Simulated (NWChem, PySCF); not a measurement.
CH6AlS: results and run times by method

CH6AlS (SMILES C[S][AlH3-]) has 9 atoms, and is taken here with a charge of −1 and with spin multiplicity 1. A run at the CCSD(T)/6-31+G* level (74 basis functions) finished in 2.0 min in NWChem, on 1 thread of an AMD EPYC 7R43 (Zen 3).

Neighbour distances: Al–S 2.28 Å, C–S 1.82 Å, Al–H 1.59 to 1.61 Å, C–H 1.09 Å. Single points, computed with NWChem 7.3.0. Hardware for each run: 1 thread of an AMD EPYC 7R43 (Zen 3).

Method   Basis                   Energy (hartree)  Correlation energy (hartree)  HOMO–LUMO gap (eV)  Wall time  Notes
HF       cc-pVDZ (80 functions)  −680.85332        –                             12.15               1.9 min    also forces
B3LYP    6-31G* (65 functions)   −682.40873        –                             6.18                33 s       Cartesian functions; also forces
CCSD(T)  6-31+G* (74 functions)  −681.19951        −0.37703                      –                   2.0 min    11 frozen orbitals

No ratio to HF/cc-pVDZ is drawn for B3LYP/6-31G* or CCSD(T)/6-31+G*, since the runs differ in settings.

The geometry is the same as above. Single point, computed with PySCF 2.14.0. Settings: def2-SVP (80 functions), G₀W₀@PBE0. Result: HOMO–LUMO gap 10.85 eV.

The GW gap is that between quasiparticle levels.

The CCSD(T)/6-31+G* run was launched with:
    nwchem ch6als.nw > ch6als.out

Each time is the wall time of a single run on a shared host, where other jobs can slow it. The results hold for the settings shown, and need not be converged.
